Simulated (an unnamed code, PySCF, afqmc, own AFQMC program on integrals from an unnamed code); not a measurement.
# The cost of calculations on AlF4

AlF4 has 5 atoms, and is taken here with a charge of −1 and with spin multiplicity 1.

Neighbour distances: Al–F 1.71 Å. Single points, computed with the unnamed code. Settings: no search from other starts; started from an earlier run. Each run used 4 threads of an Arm Neoverse V2.

| Method | Basis | Energy (hartree) | Correlation energy (hartree) | HOMO–LUMO gap (eV) | Wall time | Notes |
| --- | --- | --- | --- | --- | --- | --- |
| LDA | def2-TZVPD (203 functions) | −638.82811 | – | 7.07 | 0.70 s |  |
| PBE-D4 | def2-TZVPD (203 functions) | −641.89585 | – | 6.81 | 1.2 s |  |
| r²SCAN-D4 | def2-TZVPD (203 functions) | −642.22467 | – | 7.85 | 2.1 s |  |
| HF | def2-TZVPD (203 functions) | −640.26143 | – | 16.05 | 0.95 s |  |
| HSE06-D4 | def2-TZVPD (203 functions) | −641.89044 | – | 8.69 | 1.9 s |  |
| LC-ωPBE | def2-TZVPD (203 functions) | −642.11626 | – | 13.42 | 1.5 s |  |
| PBE0-D4 | def2-TZVPD (203 functions) | −641.91283 | – | 9.38 | 1.9 s |  |
| PBE-QIDH | def2-TZVPD (203 functions) | −641.78930 | – | – | 3.2 s | 9 frozen orbitals |
| MP2 | def2-TZVPD (203 functions) | −641.37100 | −1.10956 | – | 1.6 s | 9 frozen orbitals |
| RPA@PBE | def2-TZVPD (203 functions) | −641.83218 | −1.63396 | – | 3.0 s | 9 frozen orbitals |
| CCSD(T) | def2-TZVPPD (208 functions) | −641.39958 | −1.13800 | – | 26 s | 9 frozen orbitals |

No ratio to PBE-D4/def2-TZVPD is drawn for the higher levels, because of different settings or a start from an earlier run.

Neighbour distances: Al–F 1.71 Å. Single points, run with the unnamed code. Each one ran with one NVIDIA H100 GPU and 1 thread of an AMD EPYC 7R13 (Zen 3).

| Method | Basis | Energy (hartree) | Correlation energy (hartree) | Wall time | Notes |
| --- | --- | --- | --- | --- | --- |
| PBE | def2-TZVPD (203 functions) | −641.89284 | – | 3.6 s | unrestricted |
| r²SCAN | def2-TZVPD (203 functions) | −642.22405 | – | 4.1 s | unrestricted |
| PBE0 | def2-TZVPD (203 functions) | −641.91039 | – | 3.9 s | unrestricted |
| B2PLYP | def2-TZVPD (203 functions) | −642.10142 | – | 2.4 s | 9 frozen orbitals; unrestricted |
| CCSD(T) | def2-TZVPPD (208 functions) | −641.39964 | −1.13791 | 6.0 s | 9 frozen orbitals |

No ratio to PBE/def2-TZVPD is drawn for the higher levels, because of different settings or searches for a lower state.

Another geometry was used too. Neighbour distances: Al–F 1.69 Å. Single points, computed with PySCF 2.14.0. Each one ran with 1 thread of an Intel Xeon at 2.5 GHz (Skylake/Cascade Lake).

| Method | Basis | Energy (hartree) | Correlation energy (hartree) | HOMO–LUMO gap (eV) | Notes |
| --- | --- | --- | --- | --- | --- |
| G₀W₀@PBE38 | def2-SVP (74 functions) | – | – | 16.25 | sfX2C; density fitting with cc-pvtz-jkfit |
| CCSD(T) | Sapporo-DZP (74 functions) | −640.92260 | −0.88961 | – |  |

The GW gap is that between quasiparticle levels.

Neighbour distances: Al–F 1.71 Å. Single point, run with afqmc (an in-house AFQMC program). Settings: def2-SVPD (116 functions); 32 correlated electrons; integrals made beforehand. AFQMC/CISD (phaseless, with the CISD trial state; statistical error 0.32 millihartree) result: energy −640.59115 hartree.

The AFQMC/CISD/def2-SVPD run was launched with `afqmc ham --method phaseless --trial cisd --walkers 2100 --populations 20 --least-time 60 --time-step 0.005 --steps-per-block 50 --equilibration-blocks 28 --max-blocks 4000 --target-error 0.00034 --factor-cut 1e-05 --seed 42 --release-times 0.21,0.42,0.63,0.9 --release-step 0.03 --release-every 5 --taylor-order 6`.

Times are wall-clock times, each measured once on a host shared with other jobs, which makes it rough. Other jobs may have used the GPU too. The unnamed code was a development build of December 2026, and later builds may differ in speed. Unless noted, its times include a search for a lower state from other starts. The results hold for the settings shown, and need not be converged.
